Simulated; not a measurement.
Na6Cd: results and run times by method

Na6Cd has 7 atoms, and is taken here with a charge of +1 and with spin multiplicity 2. A run at the CCSD(T)/def2-SVP level (121 basis functions) needed 4.8 min, on 4 threads of an Arm Neoverse V1, building on an earlier run. Every run below took under ten minutes.

Neighbour distances: Na–Cd 3.00 to 3.59 Å, Na–Na 3.45 to 3.78 Å. Single points, computed with an electronic-structure code. Settings: unrestricted; no search from other starts. Each one ran with 4 threads of an Arm Neoverse V1.

Method   Basis                      Energy (hartree)  Correlation energy (hartree)  Wall time  Notes
BLYP     def2-TZVP (232 functions)  −1141.39709       –                             12 s       core potential; started from an earlier run
PBE      def2-TZVP (232 functions)  −1140.75656       –                             11 s       core potential; started from an earlier run; also forces
r²SCAN   def2-TZVP (232 functions)  −1141.30959       –                             33 s       core potential; started from an earlier run
HF       STO-3G (81 functions)      −6370.00821       –                             2.3 s
HSE06    def2-TZVP (232 functions)  −1140.79527       –                             21 s       core potential; started from an earlier run
LC-ωPBE  def2-TZVP (232 functions)  −1141.01894       –                             40 s       core potential; started from an earlier run
PBE0     def2-TZVP (232 functions)  −1140.82486       –                             20 s       core potential; started from an earlier run
MP2      def2-TZVP (232 functions)  −1139.45403       −1.56190                      64 s       6 frozen orbitals; core potential; started from an earlier run
CCSD(T)  def2-SVP (121 functions)   −1137.97072       −0.46948                      4.8 min    6 frozen orbitals; core potential; started from an earlier run

No ratio to PBE/def2-TZVP is drawn for the higher levels, since the runs differ in settings. ⟨S²⟩ of the unrestricted determinant reaches 1.44, against 0.75 for a pure spin state.

The CCSD(T)/def2-SVP run was launched with:
    dft run in.yaml --threads 4 --pin off --events-out ev --progress --plain --max-ram 4787MiB

Times are wall-clock times, each measured once on a host shared with other jobs, which makes it rough. The times of the program are those of a development build of December 2026. The results hold for the settings shown, and need not be converged.
